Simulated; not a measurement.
# InN2H4Cl: results and run times by method

InN2H4Cl has 8 atoms, and is taken here as neutral and with spin multiplicity 1. A run at the CCSD(T)/def2-TZVPP level (210 basis functions) took 1.7 min, on 4 threads of an Arm Neoverse V1. Every run below took under five minutes.

Neighbour distances: In–Cl 2.32 Å, In–N 1.93 to 2.37 Å, N–H 1.01 to 1.02 Å. The geometry need not be a minimum. Single points, run with an electronic-structure code. Settings: core potential. Each one ran with 4 threads of an Arm Neoverse V1.

| Method | Basis | Energy (hartree) | Correlation energy (hartree) | HOMO–LUMO gap (eV) | Wall time | Notes |
| --- | --- | --- | --- | --- | --- | --- |
| BLYP-D4 | def2-TZVPP (210 functions) | −762.26615 | – | – | 1.7 s |  |
| PBE-D4 | def2-TZVPP (210 functions) | −762.02114 | – | – | 1.6 s |  |
| B97M-V | def2-TZVPP (210 functions) | −762.19461 | – | – | 7.5 s |  |
| r²SCAN-D4 | def2-TZVPP (210 functions) | −762.31323 | – | – | 3.5 s |  |
| B3LYP-D4 | def2-TZVPP (210 functions) | −762.42437 | – | – | 2.1 s |  |
| PBE0-D4 | def2-TZVPP (210 functions) | −762.05164 | – | 4.40 | 2.5 s |  |
| ωB97M-V | def2-TZVPP (210 functions) | −762.20438 | – | – | 8.0 s |  |
| B2PLYP | def2-TZVPP (210 functions) | −761.90344 | – | – | 6.0 s | 11 frozen orbitals |
| MP2 | def2-QZVPP (386 functions) | −761.19316 | −1.17418 | – | 15 s | 11 frozen orbitals |
| RPA@PBE | def2-TZVPP (210 functions) | −761.35977 | −1.42056 | – | 4.8 s | 11 frozen orbitals |
| CCSD(T) | def2-TZVPP (210 functions) | −760.98480 | −0.98622 | – | 1.7 min | 11 frozen orbitals |

At the same numerical settings on the same kind of machine, B2PLYP/def2-TZVPP took about 3.6 times as long as PBE-D4/def2-TZVPP, RPA@PBE/def2-TZVPP about 2.9 times and CCSD(T)/def2-TZVPP about 63 times. No ratio to PBE-D4/def2-TZVPP is drawn for MP2/def2-QZVPP, since the runs differ in settings.

The CCSD(T)/def2-TZVPP run was launched with `dft run in.yaml --threads 4 --pin off --events-out ev --progress --plain --max-ram 9574MiB`.

Times are wall-clock times, each measured once on a shared host, where other jobs can slow it. The times of the program are those of a development build of December 2026. Unless noted, its times include a search for a lower state from other starts. Results belong to these settings; their convergence is not shown here.
